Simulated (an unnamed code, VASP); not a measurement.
In3Ga12As15: results and run times by method

The system is an interface cell of composition In3Ga12As15. A run at the HSE06 level (30 atoms, 4×4×1 k mesh) needed 36 s in the unnamed code, on one NVIDIA GB200 GPU and 8 threads of an Arm Neoverse V2.

Cell: 30 atoms, edges of 4.002, 4.002 and 50.239 Å, angles of 90°, 90° and 120°. Single point with forces, populations and analysis of states, computed with the unnamed code. Settings: plane waves to 420 eV with PAW; a 4×4×1 k mesh; no spin polarisation. HSE06 took 36 s on one NVIDIA GB200 GPU and 8 threads of an Arm Neoverse V2. Result: gap 0.64 eV, largest force 0.120 eV/Å.

Another structure of this composition: 30 atoms, edges of 4.002, 4.002 and 50.312 Å, angles of 90°, 90° and 120°. Single point with forces, stress and fields on a grid, run with VASP 6.6.1. Settings: plane waves to 400 eV with PAW (As, Ga_d, In_d); a 6×6×1 k mesh; no spin polarisation; PBEsol with 1 MPI rank on an AMD EPYC (Zen 5). Result: no gap, largest force 1.889 eV/Å.

The forces show that the atoms are well away from equilibrium.

The HSE06 run was launched with:
    dft run in.yaml --threads 8 --pin off --max-ram 118750MiB --runs-dir r --events-out ev --progress --plain --backend cuda --devices 0, --max-vram 170GiB

Times are wall-clock times, each measured once on a shared host, where other jobs can slow it. Other jobs may have used the GPU too. The unnamed code was a development build of December 2026, and later builds may differ in speed. Gaps lie between the cell's highest filled and lowest empty level on the k mesh. Results belong to these settings; their convergence is not shown here.
